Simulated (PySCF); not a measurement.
# The cost of calculations on C4H8O2Si

C4H8O2Si (SMILES C=C(C[SiH3])C(=O)O) has 15 atoms, and is taken here as neutral and with spin multiplicity 1. An NMR calculation at the PBE0/pcSseg-1 level (166 basis functions) needed 16 s in PySCF, on 1 thread of an Arm Neoverse V2. Every run below took under a minute.

Neighbour distances include: Si–C 1.91 Å, C–O 1.21 to 1.34 Å, C–C 1.33 to 1.49 Å, Si–H 1.46 to 1.47 Å. NMR calculations with field gradients, computed with PySCF 2.14.0 (with in-house routines). Settings: pcSseg-1 (166 functions); density fitting.
- LDA (also a triplet excitation): 27 s on 1 thread of an Intel Xeon at 2.8 GHz; mean C shielding 62.3 ppm, mean H shielding 26.79 ppm, HOMO–LUMO gap 4.08 eV
- PBE0: 16 s on 1 thread of an Arm Neoverse V2; mean C shielding 69.5 ppm, mean H shielding 27.37 ppm, HOMO–LUMO gap 6.21 eV

No cost ratio is given, since the runs differ in hardware and settings.

Times are wall-clock times, each measured once on a host shared with other jobs, which makes it rough. The results hold for the settings shown, and need not be converged.
